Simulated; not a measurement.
# How long does r²SCAN take for Yb3Si5?

The system is a crystal of composition Yb3Si5. A relaxation of cell and atoms at the r²SCAN level (8 atoms, 6×6×8 k mesh) needed 85 s, on 8 threads of an Arm Neoverse V2. Every run below took under five minutes.

Starting cell: 8 atoms, space group P-62m, edges of 6.932, 6.932 and 4.253 Å, angles of 90°, 90° and 120°, 22.12 Å³ per atom. Relaxations of cell and atoms, computed with an electronic-structure code. Settings: a 6×6×8 k mesh; no spin polarisation.

| Method | Basis | Relaxed volume (Å³/atom) | Gap (eV) | Wall time | Hardware | Notes |
| --- | --- | --- | --- | --- | --- | --- |
| PBE | PAW, 420 eV | 19.43 | none | 53 s | 8 threads, Arm Neoverse V2 |  |
| PBEsol | PAW, 420 eV | 18.41 | none | 54 s | 8 threads, Intel Xeon Platinum 8259CL (Cascade Lake) |  |
| r²SCAN | PAW, 500 eV | 19.70 | none | 85 s | 8 threads, Arm Neoverse V2 | also fields on a grid |

No ratio to PBE is drawn for r²SCAN, since the runs differ in settings.

The r²SCAN run was launched with `dft run input.yaml --threads 8 --pin off --max-ram 14336MiB --backend cpu --events-out ev --progress --plain --runs-dir out`.

Times are wall-clock times, each measured once on a shared host, where other jobs can slow it. The program was a development build of December 2026, and later builds may differ in speed. The results hold for the settings shown, and need not be converged.
